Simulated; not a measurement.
# InSe at 2 levels of theory: results, times and hardware

The system is a crystal of composition InSe. A relaxation of cell and atoms at the r²SCAN level (6 atoms, 3×3×4 k mesh) needed 1.9 min, on 1 thread of an Arm Neoverse V2. Every run below took under five minutes.

Starting cell: 6 atoms, space group P6/mmm, edges of 6.454, 6.454 and 5.207 Å, angles of 90°, 90° and 120°, 31.30 Å³ per atom. Relaxations of cell and atoms, run with an electronic-structure code. Settings: no spin polarisation.

| Method | Basis | k mesh | Relaxed volume (Å³/atom) | Gap (eV) | Wall time | Hardware |
| --- | --- | --- | --- | --- | --- | --- |
| PBE | PAW, 420 eV | 6×6×8 | 28.12 | none | 3.3 min | 1 thread, Intel Xeon Platinum 8488C (Sapphire Rapids) |
| r²SCAN | PAW, 500 eV | 3×3×4 | 27.18 | none | 1.9 min | 1 thread, Arm Neoverse V2 |

No cost ratio is given, since the runs differ in hardware and settings.

The r²SCAN run was launched with `dft run input.yaml --threads 1 --pin off --max-ram 3072MiB --backend cpu --events-out ev --progress --plain --runs-dir out`.

Each time is the wall time of a single run on a host shared with other jobs, which makes it rough. The program was a development build of December 2026, and later builds may differ in speed. Results belong to these settings; their convergence is not shown here.
